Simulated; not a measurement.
Timings for BNH3: HF and r²SCAN

BNH3 (SMILES [B][NH3+]) has 5 atoms, and is taken here with a charge of +1 and with spin multiplicity 3, which need not be its ground state. A run at the r²SCAN-D4/def2-SVP level (43 basis functions) finished in 1.4 s, on 1 thread of an Arm Neoverse V1. Every run below took under ten seconds.

Neighbour distances: B–N 1.49 Å, N–H 1.03 to 1.04 Å. Single points, computed with an electronic-structure code. Settings: unrestricted. Each run used 1 thread of an Arm Neoverse V1.

Method     Basis                    Energy (hartree)  Wall time  Notes
r²SCAN-D4  def2-SVP (43 functions)  −80.85333         1.4 s      no search from other starts
HF         STO-3G (13 functions)    −79.52307         0.08 s

No cost ratio is given, since the runs differ in settings.

The r²SCAN-D4/def2-SVP run was launched with:
    dft run input.yaml --threads 1 --pin off --max-ram 2610MiB --events-out events.jsonl --progress --plain --runs-dir runs

Each time is the wall time of a single run on a host shared with other jobs, which makes it rough. The program was a development build of December 2026, and later builds may differ in speed. Unless noted, its times include a search for a lower state from other starts. Results belong to these settings; their convergence is not shown here.
